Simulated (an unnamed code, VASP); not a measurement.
# What r²SCAN cost for Ga32P32

The system is a supercell of composition Ga32P32. A run at the r²SCAN level (64 atoms, 1×1×1 shifted k mesh) finished in 5.6 s in the unnamed code, on one NVIDIA H100 GPU and 4 threads of an AMD EPYC 7R13 (Zen 3).

Cell: 64 atoms, edges of 10.877 Å, angles of 90°, 20.11 Å³ per atom. Single point with forces, populations and analysis of states, computed with the unnamed code. Settings: plane waves to 500 eV with PAW; a 1×1×1 shifted k mesh; no spin polarisation; symmetry off. r²SCAN took 5.6 s on one NVIDIA H100 GPU and 4 threads of an AMD EPYC 7R13 (Zen 3). Result: gap 0.69 eV, largest force 0.061 eV/Å.

Cell: 64 atoms, edges of 10.877 Å, angles of 90°, 20.11 Å³ per atom. Its atoms' positions may differ from those above. Single point with forces and stress, computed with VASP 6.6.1. Settings: plane waves to 400 eV with PAW (Ga_d, P); a 1×1×1 shifted k mesh; no spin polarisation; symmetry off. PBEsol result: gap 0.89 eV, pressure −0.2 GPa, largest force 0.380 eV/Å.

The r²SCAN run was launched with `dft run in.yaml --threads 4 --pin off --max-ram 42750MiB --runs-dir r --events-out ev --progress --plain --backend cuda --devices 0, --max-vram 37GiB`.

Each time is the wall time of a single run on a host shared with other jobs, which makes it rough. Other jobs may have used the GPU too. The times of the unnamed code are those of a development build of December 2026. Gaps lie between the cell's highest filled and lowest empty level on the k mesh. The results hold for the settings shown, and need not be converged.
